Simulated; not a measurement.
# The cost of calculations on C12H18NiO4

C12H18NiO4 has 35 atoms, and is taken here as neutral and with spin multiplicity 1. A run at the RPA@PBE/def2-SVP level (345 basis functions) needed 4.5 s, on one NVIDIA H100 GPU and 2 threads of an AMD EPYC 7R13 (Zen 3), building on an earlier run.

Neighbour distances: Ni–O 1.84 Å, C–O 1.28 to 1.29 Å, C–C 1.42 to 1.52 Å, C–H 1.10 to 1.11 Å. Single points, computed with an electronic-structure code. Settings: no search from other starts. Each one ran with one NVIDIA H100 GPU and 2 threads of an AMD EPYC 7R13 (Zen 3).

| Method | Basis | Energy (hartree) | Correlation energy (hartree) | HOMO–LUMO gap (eV) | Wall time | Notes |
| --- | --- | --- | --- | --- | --- | --- |
| PBE-D4 | def2-TZVP (649 functions) | −2276.64258 | – | 1.56 | 4.3 s | density fitting; started from an earlier run |
| r²SCAN-D4 | def2-TZVP (649 functions) | −2277.35046 | – | 2.01 | 4.3 s | density fitting; started from an earlier run |
| HF | 6-31G (207 functions) | −2270.73187 | – | 11.19 | 1.8 s |  |
| PBE0-D4 | def2-TZVP (649 functions) | −2276.65048 | – | 4.84 | 4.3 s | density fitting; started from an earlier run |
| r²SCAN0-D4 | def2-TZVP (649 functions) | −2277.17235 | – | 5.07 | 4.0 s | density fitting; started from an earlier run |
| ωB97M-V | def2-TZVP (649 functions) | −2277.35760 | – | 9.07 | 7.0 s | density fitting; started from an earlier run |
| PBE-QIDH | def2-TZVP (649 functions) | −2276.28383 | – | – | 5.5 s | 21 frozen orbitals; density fitting; started from an earlier run |
| MP2 | def2-SVP (345 functions) | −2273.21963 | −2.73359 | – | 3.2 s | 21 frozen orbitals; started from an earlier run |
| RPA@PBE | def2-SVP (345 functions) | −2274.59157 | −4.41468 | – | 4.5 s | 21 frozen orbitals; started from an earlier run |

No ratio to PBE-D4/def2-TZVP is drawn for the higher levels, because of different settings or a start from an earlier run.

The RPA@PBE/def2-SVP run was launched with `dft run in.yaml --threads 2 --pin off --events-out ev --progress --plain --max-ram 31744MiB --backend cuda --devices 0, --max-vram 18GiB`.

Times are wall-clock times, each measured once on a shared host, where other jobs can slow it. Other jobs may have used the GPU too. The times of the program are those of a development build of December 2026. The results hold for the settings shown, and need not be converged.
